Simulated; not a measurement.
# Si3H4Cl2: results and run times by method

Si3H4Cl2 (SMILES [SiH2]=[Si](Cl)[SiH2]Cl) has 9 atoms, and is taken here as neutral and with spin multiplicity 1. A run at the r²SCAN-D4/def2-SVP level (110 basis functions) needed 1.1 s, on 2 threads of an Intel Xeon 6975P-C (Granite Rapids).

Neighbour distances: Si–Cl 2.04 to 2.12 Å, Si–Si 2.25 to 2.33 Å, Si–H 1.47 to 1.48 Å. Single points, computed with an electronic-structure code. Each one ran with 2 threads of an Intel Xeon 6975P-C (Granite Rapids).
- r²SCAN-D4 (def2-SVP, 110 functions; no search from other starts): 1.1 s; energy −1790.60767 hartree, HOMO–LUMO gap 1.96 eV
- HF (STO-3G, 49 functions): 0.16 s; energy −1768.32097 hartree

No ratio is drawn from the two times, since the runs differ in settings.

The r²SCAN-D4/def2-SVP run was launched with `dft run input.yaml --threads 2 --pin off --max-ram 4350MiB --events-out events.jsonl --progress --plain --runs-dir runs`.

Each time is the wall time of a single run on a host shared with other jobs, which makes it rough. The program was a development build of December 2026, and later builds may differ in speed. Unless noted, its times include a search for a lower state from other starts. The results hold for the settings shown, and need not be converged.
